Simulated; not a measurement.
# SnH3O: results and run times by method

SnH3O has 5 atoms, and is taken here with a charge of +1 and with spin multiplicity 1. A run at the CCSD(T)/def2-TZVPP level (123 basis functions) finished in 5.5 s, on 2 threads of an Arm Neoverse V2. Every run below took under ten seconds.

Neighbour distances: Sn–O 2.25 Å, Sn–H 1.76 Å, O–H 0.97 Å. Single points, run with an electronic-structure code. Settings: def2-TZVPP (123 functions); core potential. Each run used 2 threads of an Arm Neoverse V2.
- PBE-D4: 0.95 s; energy −291.02356 hartree
- r²SCAN-D4: 1.9 s; energy −291.14512 hartree
- B3LYP-D4: 1.2 s; energy −291.19054 hartree
- PBE0-D4: 1.1 s; energy −291.03087 hartree, HOMO–LUMO gap 4.57 eV
- ωB97M-V: 4.1 s; energy −291.02958 hartree
- CCSD(T) (5 frozen orbitals): 5.5 s; energy −290.33543 hartree, correlation energy −0.56723 hartree

On like hardware and at like settings, ωB97M-V took about 2.1 times as long as r²SCAN-D4, and CCSD(T) about 2.8 times.

The CCSD(T) run was launched with `dft run in.yaml --threads 2 --pin off --events-out ev --progress --plain --max-ram 4352MiB`.

Times are wall-clock times, each measured once on a shared host, where other jobs can slow it. The times of the program are those of a development build of December 2026. Unless noted, its times include a search for a lower state from other starts. The results hold for the settings shown, and need not be converged.
